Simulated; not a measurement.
# C3H8BNO: results and run times by method

C3H8BNO has 14 atoms, and is taken here as neutral and with spin multiplicity 1. A run at the CCSD(T)/def2-TZVPP level (298 basis functions) needed 7.9 min, on 4 threads of an Intel Xeon Platinum 8488C (Sapphire Rapids). Every run below took under ten minutes.

Neighbour distances include: C–O 1.41 to 1.42 Å, C–N 1.50 Å, B–N 1.61 Å, C–C 1.46 to 1.49 Å. Single points, run with an electronic-structure code. Each one ran with 4 threads of an Intel Xeon Platinum 8488C (Sapphire Rapids).

| Method | Basis | Energy (hartree) | Correlation energy (hartree) | HOMO–LUMO gap (eV) | Dipole (D) | Wall time | Notes |
| --- | --- | --- | --- | --- | --- | --- | --- |
| BLYP-D4 | def2-TZVPP (298 functions) | −273.91632 | – | 5.47 | – | 2.1 s |  |
| revPBE-D4 | def2-TZVPP (298 functions) | −273.95804 | – | 5.59 | – | 2.0 s |  |
| B97M-V | def2-TZVPP (298 functions) | −273.98905 | – | 6.11 | – | 6.5 s |  |
| r²SCAN-D4 | def2-TZVPP (298 functions) | −273.85139 | – | 6.48 | 4.86 | 3.9 s | also forces |
| BHLYP-D4 | def2-TZVPP (298 functions) | −273.85383 | – | 9.54 | – | 3.0 s |  |
| HSE06-D4 | def2-TZVPP (298 functions) | −273.67830 | – | 6.94 | – | 3.1 s |  |
| PBE0-D4 | def2-TZVPP (298 functions) | −273.69420 | – | 7.71 | – | 2.8 s |  |
| B2PLYP | def2-TZVPP (298 functions) | −273.77419 | – | – | – | 7.5 s | 6 frozen orbitals |
| MP2 | def2-QZVPP (582 functions) | −273.43983 | −1.13407 | – | – | 26 s | 6 frozen orbitals |
| RPA@PBE | def2-TZVPP (298 functions) | −273.94936 | −1.71618 | – | – | 5.0 s | 6 frozen orbitals |
| CCSD(T) | def2-TZVPP (298 functions) | −273.44098 | −1.14782 | – | – | 7.9 min | 6 frozen orbitals |

On like hardware and at like settings, B2PLYP/def2-TZVPP took about 3.5 times as long as BLYP-D4/def2-TZVPP, RPA@PBE/def2-TZVPP about 2.3 times and CCSD(T)/def2-TZVPP about 220 times. No ratio to BLYP-D4/def2-TZVPP is drawn for r²SCAN-D4/def2-TZVPP or MP2/def2-QZVPP, since the runs differ in settings.

The CCSD(T)/def2-TZVPP run was launched with `dft run in.yaml --threads 4 --pin off --events-out ev --progress --plain --max-ram 10444MiB`.

Each time is the wall time of a single run on a host shared with other jobs, which makes it rough. The program was a development build of December 2026, and later builds may differ in speed. Unless noted, its times include a search for a lower state from other starts. The results hold for the settings shown, and need not be converged.
